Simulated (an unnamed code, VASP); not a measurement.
# What PBE and HSE06 cost for ZnAl15O23

The system is a supercell of composition ZnAl15O23 with a charge of +1 per cell. A run at the HSE06 level (39 atoms, 1×1×1 shifted k mesh) took 17 s in the unnamed code, on 8 threads of an Arm Neoverse V2.

Cell: 39 atoms, edges of 5.181, 10.361 and 10.361 Å, angles of 55.3°, 8.98 Å³ per atom. Single points with forces, run with the unnamed code. Settings: no spin polarisation. Each run used 8 threads of an Arm Neoverse V2.

| Method | Basis | k mesh | Gap (eV) | Largest force (eV/Å) | Wall time |
| --- | --- | --- | --- | --- | --- |
| LDA | PAW (an earlier set), 420 eV | 1×1×1 shifted | 3.30 | 0.456 | 1.7 s |
| PBE | PAW (an earlier set), 420 eV | 2×2×2 shifted | 3.36 | 0.026 | 4.4 s |
| r²SCAN | PAW (an earlier set), 500 eV | 1×1×1 shifted | 3.81 | 0.242 | 3.2 s |
| HSE06 | PAW (an earlier set), 420 eV | 1×1×1 shifted | 4.99 | 0.358 | 17 s |

At the same numerical settings on the same kind of machine, HSE06 took about 9.9 times as long as LDA. No ratio to LDA is drawn for r²SCAN, since the runs differ in settings. From LDA to HSE06 the gap goes from 3.30 to 4.99 eV.

Cell: 39 atoms, edges of 5.181, 10.361 and 10.361 Å, angles of 55.3°, 8.98 Å³ per atom. Its atoms' positions may differ from those above. Single points with forces and stress, run with VASP 6.6.1. Settings: no spin polarisation. Hardware for each run: 1 MPI rank on an AMD EPYC (Zen 5).

| Method | Basis | k mesh | Largest force (eV/Å) | Notes |
| --- | --- | --- | --- | --- |
| PBE | PAW (Al, O, Zn), 520 eV | 2×2×2 shifted | 0.097 | also fields on a grid |
| r²SCAN | PAW (Al, O, Zn), 580 eV | 1×1×1 shifted | 0.280 | symmetry off |
| HSE06 | PAW (Al, O, Zn), 520 eV | 1×1×1 shifted | 0.419 | PRECFOCK = Fast; symmetry off |

The HSE06 (unnamed code) run was launched with `dft run input.yaml --threads 8 --pin off --max-ram 18841MiB --backend cpu --events-out ev --progress --plain --runs-dir out`.

Times are wall-clock times, each measured once on a host shared with other jobs, which makes it rough. The unnamed code was a development build of December 2026, and later builds may differ in speed. Gaps lie between the cell's highest filled and lowest empty level on the k mesh. The 1×1×1 and 2×2×2 meshes are coarse, and a denser one would cost more. Results belong to these settings; their convergence is not shown here.
